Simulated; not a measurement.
What RPBE and r²SCAN cost for TiS

The system is a crystal of composition TiS. A relaxation at fixed volume at the r²SCAN-D4 level (6 atoms, 8×8×8 k mesh) took 67 s, on 4 threads of an Arm Neoverse V1, building on an earlier run. Every run below took under five minutes.

Starting cell: 6 atoms, space group R-3m, edges of 9.060 Å, angles of 21.7°, 14.86 Å³ per atom. Relaxations at fixed volume, computed with an electronic-structure code. Further output: populations. Settings: an 8×8×8 k mesh; spin-polarised; started from an earlier run. Hardware for each run: 4 threads of an Arm Neoverse V1.

Method         Basis        Gap (eV)  Wall time
RPBE-D4        PAW, 420 eV  none      17 s
revPBE-D3(BJ)  PAW, 420 eV  none      18 s
r²SCAN-D4      PAW, 500 eV  none      67 s

No ratio to RPBE-D4 is drawn for r²SCAN-D4, since the runs differ in settings.

The r²SCAN-D4 run was launched with:
    dft run input.yaml --threads 4 --pin off --max-ram 8192MiB --backend cpu --events-out ev --progress --plain --runs-dir out

Each time is the wall time of a single run on a shared host, where other jobs can slow it. The program was a development build of December 2026, and later builds may differ in speed. With spin, its times can include a search for a lower state. Some runs may not have reached the lowest state. Results belong to these settings; their convergence is not shown here.
